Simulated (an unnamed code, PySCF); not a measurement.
CH4BFO: M06-2X and B2GP-PLYP

CH4BFO (SMILES BOCF) has 8 atoms, and is taken here as neutral and with spin multiplicity 3, which need not be its ground state. A run at the B2GP-PLYP/x2c-TZVPPall level (180 basis functions) needed 11 s in the unnamed code, on 2 threads of an Arm Neoverse V1.

Neighbour distances include: C–F 1.36 Å, C–O 1.39 Å, B–O 1.35 Å, C–H 1.09 Å. Single point, computed with PySCF 2.14.0. Settings: cc-pVTZ (176 functions); unrestricted; M06-2X. Result: energy −240.22618 hartree, dipole 1.86 D.

Another geometry was used too. Neighbour distances include: C–F 1.46 Å, C–O 1.33 Å, B–O 1.57 Å, C–H 1.12 to 1.14 Å. The geometry need not be a minimum. Single point, computed with the unnamed code. Settings: x2c-TZVPPall (180 functions); unrestricted. B2GP-PLYP (4 frozen orbitals) took 11 s on 2 threads of an Arm Neoverse V1. Result: energy −240.24910 hartree.

The B2GP-PLYP/x2c-TZVPPall run was launched with:
    dft run in.yaml --threads 2 --pin off --events-out ev --progress --plain --max-ram 4352MiB

Times are wall-clock times, each measured once on a host shared with other jobs, which makes it rough. The unnamed code was a development build of December 2026, and later builds may differ in speed. Unless noted, its times include a search for a lower state from other starts. Results belong to these settings; their convergence is not shown here.
